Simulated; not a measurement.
# The cost of calculations on SiS2

SiS2 has 3 atoms, and is taken here with a charge of +1 and with spin multiplicity 2. A run at the CCSD(T)/def2-TZVPP level (126 basis functions) needed 19 s, on 4 threads of an Arm Neoverse V1, building on an earlier run.

Neighbour distances: Si–S 1.93 Å. Single points, computed with an electronic-structure code. Settings: unrestricted. Each run used 4 threads of an Arm Neoverse V1.

| Method | Basis | Energy (hartree) | Correlation energy (hartree) | Wall time | Notes |
| --- | --- | --- | --- | --- | --- |
| PBE-D4 | def2-TZVP (111 functions) | −1085.11232 | – | 3.8 s | no search from other starts; started from an earlier run |
| r²SCAN-D4 | def2-TZVP (111 functions) | −1085.50875 | – | 38 s | no search from other starts; started from an earlier run |
| PBE0-D4 | def2-TZVP (111 functions) | −1085.18654 | – | 14 s |  |
| CCSD(T) | def2-TZVPP (126 functions) | −1084.18872 | −0.45903 | 19 s | 15 frozen orbitals; no search from other starts; started from an earlier run |

No ratio to PBE-D4/def2-TZVP is drawn for r²SCAN-D4/def2-TZVP, PBE0-D4/def2-TZVP or CCSD(T)/def2-TZVPP, because of different settings or a start from an earlier run. ⟨S²⟩ of the unrestricted determinant reaches 1.04, against 0.75 for a pure spin state.

The CCSD(T)/def2-TZVPP run was launched with `dft run in.yaml --threads 4 --pin off --events-out ev --progress --plain --max-ram 3916MiB`.

Each time is the wall time of a single run on a shared host, where other jobs can slow it. The times of the program are those of a development build of December 2026. Unless noted, its times include a search for a lower state from other starts. Results belong to these settings; their convergence is not shown here.
